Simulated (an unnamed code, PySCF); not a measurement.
# Timings for C2H4NSi: PBE, CCSD(T) and more

C2H4NSi (SMILES [CH-]=C=[SiH]N) has 8 atoms, and is taken here with a charge of −1 and with spin multiplicity 1. A run at the CCSD(T)/def2-TZVPPD level (227 basis functions) took 39 s in the unnamed code, on 2 threads of an AMD EPYC 9B45 (Zen 5).

Neighbour distances include: Si–N 1.81 Å, Si–C 1.91 Å, C–C 1.22 Å, Si–H 1.53 Å. Single points, run with the unnamed code. Settings: def2-TZVPPD (227 functions). Each one ran with 2 threads of an AMD EPYC 9B45 (Zen 5).

| Method | Energy (hartree) | Correlation energy (hartree) | HOMO–LUMO gap (eV) | Wall time | Notes |
| --- | --- | --- | --- | --- | --- |
| PBE-D4 | −422.57905 | – | – | 1.4 s |  |
| r²SCAN-D4 | −422.78453 | – | – | 2.2 s |  |
| B3LYP-D4 | −422.93086 | – | – | 1.7 s |  |
| PBE0-D4 | −422.60914 | – | 3.95 | 2.0 s |  |
| ωB97M-V | −422.81868 | – | – | 5.5 s |  |
| CCSD(T) | −422.16944 | −0.71681 | – | 39 s | 8 frozen orbitals |

With matching settings and hardware, r²SCAN-D4 took about 1.6 times as long as PBE-D4, ωB97M-V about 3.9 times and CCSD(T) about 28 times.

Another geometry was used too. Neighbour distances include: Si–N 1.79 Å, Si–C 1.87 Å, C–C 1.21 Å, Si–H 1.52 Å. The geometry need not be a minimum. Single points, computed with PySCF 2.14.0. Hardware for each run: 1 thread of an Intel Xeon at 2.5 GHz (Skylake/Cascade Lake).

| Method | Basis | Energy (hartree) | Correlation energy (hartree) | Notes |
| --- | --- | --- | --- | --- |
| MP2 | ccECP-cc-pVTZ (172 functions) | −27.41739 | −0.64974 | density fitting with cc-pvtz-jkfit; core potential |
| CCSD(T) | ma-def2-SVP (84 functions) | −421.75279 | −0.57421 |  |

The CCSD(T)/def2-TZVPPD run was launched with `dft run in.yaml --threads 2 --pin off --events-out ev --progress --plain --max-ram 4352MiB`.

Each time is the wall time of a single run on a shared host, where other jobs can slow it. The times of the unnamed code are those of a development build of December 2026. Unless noted, its times include a search for a lower state from other starts. Results belong to these settings; their convergence is not shown here.
